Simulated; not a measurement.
How long does CCSD(T) take for C2H6ClSi?

C2H6ClSi has 10 atoms, and is taken here as neutral and with spin multiplicity 2. A run at the CCSD(T)/def2-SVP level (94 basis functions) finished in 14 s, on 1 thread of an Intel Xeon 6975P-C (Granite Rapids). Every run below took under a minute.

Neighbour distances: Si–Cl 2.11 Å, Si–C 1.89 Å, C–H 1.10 Å. Single points, computed with an electronic-structure code. Settings: def2-SVP (94 functions); unrestricted. Each one ran with 1 thread of an Intel Xeon 6975P-C (Granite Rapids).

Method   Energy (hartree)  Correlation energy (hartree)  Wall time  Notes
PBE      −828.78783        –                             2.0 s
r²SCAN   −829.14230        –                             3.9 s
HF       −827.40358        –                             1.0 s
B3LYP    −829.27950        –                             2.6 s
ωB97M-V  −829.14400        –                             9.6 s
MP2      −827.90529        −0.50171                      1.2 s      12 frozen orbitals
CCSD(T)  −827.97403        −0.57045                      14 s       12 frozen orbitals

No ratio to PBE is drawn for the higher levels, because of different settings or searches for a lower state. MP2 gives 88 % of the correlation energy of CCSD(T).

The CCSD(T) run was launched with:
    dft run input.yaml --threads 1 --pin off --max-ram 3480MiB --events-out events.jsonl --progress --plain --runs-dir runs

Each time is the wall time of a single run on a shared host, where other jobs can slow it. The times of the program are those of a development build of December 2026. Unless noted, its times include a search for a lower state from other starts. Results belong to these settings; their convergence is not shown here.
